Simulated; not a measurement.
# TaCu3Te4: results and run times by method

The system is a crystal of composition TaCu3Te4. A run at the HSE06 level (8 atoms, 4×4×4 k mesh) finished in 5.4 min, on 4 threads of an Arm Neoverse V1. Every run below took under ten minutes.

Cell: 8 atoms, space group P-43m, edges of 5.962 Å, angles of 90°, 26.48 Å³ per atom. Single points with forces, stress and bands on a path, run with an electronic-structure code. Settings: a 4×4×4 k mesh; no spin polarisation. Each one ran with 4 threads of an Arm Neoverse V1.

| Method | Basis | Gap (eV) | Pressure (GPa) | Largest force (eV/Å) | Wall time | Notes |
| --- | --- | --- | --- | --- | --- | --- |
| PBE | PAW, 420 eV | 1.16 | 1.5 | 0.279 | 25 s |  |
| r²SCAN | PAW, 500 eV | 1.32 | 0.0 | 0.001 | 15 s |  |
| HSE06 | PAW, 420 eV | 1.79 | 0.6 | 0.139 | 5.4 min |  |
| PBE0 | PAW, 420 eV | 2.45 | 0.5 | 0.140 | 5.4 min | also fields on a grid |

No ratio to PBE is drawn for r²SCAN, HSE06 or PBE0, since the runs differ in settings. The gap is 0.63 eV wider with HSE06 than with PBE.

Starting cell: 8 atoms, space group P-43m, edges of 6.009 Å, angles of 90°, 27.12 Å³ per atom. Relaxation of cell and atoms, computed with an electronic-structure code. Settings: plane waves to 500 eV with PAW; a 4×4×4 k mesh; no spin polarisation. r²SCAN took 60 s on 4 threads of an Arm Neoverse V1. Result: relaxed volume 26.48 Å³/atom, gap 1.32 eV.

The HSE06 run was launched with `dft run input.yaml --threads 4 --pin off --max-ram 5529MiB --backend cpu --events-out ev --progress --plain --runs-dir out`.

Times are wall-clock times, each measured once on a host shared with other jobs, which makes it rough. The times of the program are those of a development build of December 2026. Gaps are read on the k mesh, which can miss the band edges. Results belong to these settings; their convergence is not shown here.
